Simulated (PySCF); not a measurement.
# The cost of calculations on C12H14O

C12H14O (SMILES CC(C)C(=O)C=Cc1ccccc1) has 27 atoms, and is taken here as neutral and with spin multiplicity 1. An NMR calculation at the PBE0/pcSseg-1 level (291 basis functions) took 37 s in PySCF, on 2 threads of an AMD EPYC 9R45 (Zen 5). Every run below took under a minute.

Neighbour distances: C–O 1.21 Å, C–C 1.35 to 1.53 Å, C–H 1.09 to 1.11 Å. NMR calculation with field gradients, a triplet excitation and fields on a grid, computed with PySCF 2.14.0 (with in-house routines). Settings: pcSseg-1 (291 functions); density fitting. PBE0 took 37 s on 2 threads of an AMD EPYC 9R45 (Zen 5). Result: mean C shielding 69.6 ppm, mean H shielding 26.83 ppm, HOMO–LUMO gap 4.80 eV.

Another geometry was used too. Neighbour distances: C–O 1.21 Å, C–C 1.34 to 1.53 Å, C–H 1.08 to 1.10 Å. NMR calculation, computed with PySCF 2.14.0 (with in-house routines). Settings: pcSseg-1 (291 functions); density fitting. KT3 took 29 s on 1 thread of an Arm Neoverse N1. Result: mean C shielding 78.1 ppm, mean H shielding 27.37 ppm, HOMO–LUMO gap 2.84 eV.

Each time is the wall time of a single run on a host shared with other jobs, which makes it rough. The results hold for the settings shown, and need not be converged.
